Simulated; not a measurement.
# Timings for TbB2C2: PBE and r²SCAN

The system is a crystal of composition TbB2C2. A run at the r²SCAN+U level (10 atoms, 4×4×6 k mesh) finished in 5.9 min, on 2 threads of an Arm Neoverse V2, building on an earlier run. Every run below took under ten minutes.

Starting cell: 10 atoms, space group P4/mbm, edges of 5.356, 5.356 and 3.593 Å, angles of 90°, 10.31 Å³ per atom. Relaxation of cell and atoms, run with an electronic-structure code. Settings: plane waves to 690 eV with PAW (another set); an 8×8×10 k mesh; no spin polarisation. PBE took 3.0 min on 1 thread of an Arm Neoverse V2. Result: relaxed volume 10.32 Å³/atom, no gap.

Another cell: 10 atoms, space group P4/mbm, edges of 5.293, 5.293 and 3.547 Å, angles of 90°, 9.94 Å³ per atom. Single point with forces, stress, DOS, Bader charges, populations and fields on a grid, run with an electronic-structure code. Settings: plane waves to 500 eV with PAW; a 4×4×6 k mesh; spin-polarised; symmetry off; started from an earlier run. r²SCAN+U (U = 2.63 eV on Tb) took 5.9 min on 2 threads of an Arm Neoverse V2. Result: no gap, pressure 7.0 GPa.

The r²SCAN+U run was launched with `dft run input.yaml --threads 2 --pin off --max-ram 5120MiB --backend cpu --events-out ev --progress --plain --runs-dir out`.

Times are wall-clock times, each measured once on a host shared with other jobs, which makes it rough. The program was a development build of December 2026, and later builds may differ in speed. Some runs may not have reached the lowest state. Results belong to these settings; their convergence is not shown here.
